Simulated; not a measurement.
# BSi2NH7F at 4 levels of theory: results, times and hardware

BSi2NH7F (SMILES FBN([SiH3])[SiH3]) has 12 atoms, and is taken here as neutral and with spin multiplicity 1. A run at the CCSD(T)/def2-SVP level (113 basis functions) needed 11 s, on 2 threads of an Arm Neoverse V2. Every run below took under a minute.

Neighbour distances include: Si–N 1.77 to 1.78 Å, B–F 1.34 Å, B–N 1.41 Å, Si–H 1.49 Å. Single points, computed with an electronic-structure code. Each one ran with 2 threads of an Arm Neoverse V2.

| Method | Basis | Energy (hartree) | Correlation energy (hartree) | HOMO–LUMO gap (eV) | Dipole (D) | Wall time | Notes |
| --- | --- | --- | --- | --- | --- | --- | --- |
| PBE0 | def2-SVPD (167 functions) | −762.01030 | – | 8.31 | 1.43 | 6.6 s | also forces |
| MP2 | def2-TZVPP (275 functions) | −761.56751 | −0.80744 | – | – | 7.5 s | 13 frozen orbitals |
| CCSD(T) | def2-SVP (113 functions) | −761.04181 | −0.70996 | – | – | 11 s | 13 frozen orbitals |

No ratio to PBE0/def2-SVPD is drawn for MP2/def2-TZVPP or CCSD(T)/def2-SVP, since the runs differ in settings.

Another geometry was used too. Neighbour distances include: Si–N 1.75 to 1.77 Å, B–F 1.33 Å, B–N 1.40 Å, Si–H 1.46 to 1.47 Å. Single point, computed with an electronic-structure code. Settings: def2-SVP (113 functions); no search from other starts. r²SCAN-D4 took 2.1 s on 2 threads of an Arm Neoverse V2. Result: energy −762.29382 hartree, HOMO–LUMO gap 7.03 eV.

The CCSD(T)/def2-SVP run was launched with `dft run input.yaml --threads 2 --pin off --max-ram 4350MiB --events-out events.jsonl --progress --plain --runs-dir runs`.

Each time is the wall time of a single run on a shared host, where other jobs can slow it. The times of the program are those of a development build of December 2026. Unless noted, its times include a search for a lower state from other starts. The results hold for the settings shown, and need not be converged.
